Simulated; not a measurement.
# InHO2 at 2 levels of theory: results, times and hardware

The system is a crystal of composition InHO2. A relaxation of cell and atoms at the r²SCAN+rVV10 level (4 atoms, 8×8×6 k mesh) needed 71 s, on 2 threads of an Intel Xeon at 2.5 GHz (Skylake/Cascade Lake). Every run below took under five minutes.

Starting cell: 4 atoms, space group P4/mmm, edges of 3.141, 3.141 and 4.020 Å, angles of 90°, 9.92 Å³ per atom. Relaxation of cell and atoms, run with an electronic-structure code. Settings: plane waves to 500 eV with PAW; an 8×8×6 k mesh; no spin polarisation. r²SCAN+rVV10 took 71 s on 2 threads of an Intel Xeon at 2.5 GHz (Skylake/Cascade Lake). Result: relaxed volume 9.88 Å³/atom, no gap.

Starting cell: 4 atoms, space group P4/mmm, edges of 3.110, 3.110 and 4.149 Å, angles of 90°, 10.04 Å³ per atom. Relaxation of cell and atoms, computed with an electronic-structure code. Settings: plane waves to 420 eV with PAW; a 6×6×6 k mesh; no spin polarisation. PBEsol took 43 s on 2 threads of an Intel Xeon at 2.5 GHz (Skylake/Cascade Lake). Result: relaxed volume 9.92 Å³/atom, no gap.

The r²SCAN+rVV10 run was launched with `dft run input.yaml --threads 2 --pin off --max-ram 2211MiB --backend cpu --events-out ev --progress --plain --runs-dir out`.

Each time is the wall time of a single run on a shared host, where other jobs can slow it. The program was a development build of December 2026, and later builds may differ in speed. The results hold for the settings shown, and need not be converged.
